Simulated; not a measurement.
# Timings for CH2ClGeSi: HF and r²SCAN

CH2ClGeSi has 6 atoms, and is taken here with a charge of +1 and with spin multiplicity 1. A run at the r²SCAN-D4/def2-SVP level (92 basis functions) took 1.8 s, on 2 threads of an Arm Neoverse V2. Every run below took under ten seconds.

Neighbour distances include: Ge–Cl 2.39 Å, Ge–C 1.99 Å, Si–Cl 2.23 Å, Si–C 1.78 Å. Single points, run with an electronic-structure code. Hardware for each run: 2 threads of an Arm Neoverse V2.

| Method | Basis | Energy (hartree) | HOMO–LUMO gap (eV) | Wall time | Notes |
| --- | --- | --- | --- | --- | --- |
| r²SCAN-D4 | def2-SVP (92 functions) | −2865.09199 | 2.79 | 1.8 s | no search from other starts |
| HF | STO-3G (43 functions) | −2830.26720 | – | 0.22 s |  |

No ratio is drawn from the two times, since the runs differ in settings.

The r²SCAN-D4/def2-SVP run was launched with `dft run input.yaml --threads 2 --pin off --max-ram 4350MiB --events-out events.jsonl --progress --plain --runs-dir runs`.

Each time is the wall time of a single run on a shared host, where other jobs can slow it. The times of the program are those of a development build of December 2026. Unless noted, its times include a search for a lower state from other starts. Results belong to these settings; their convergence is not shown here.
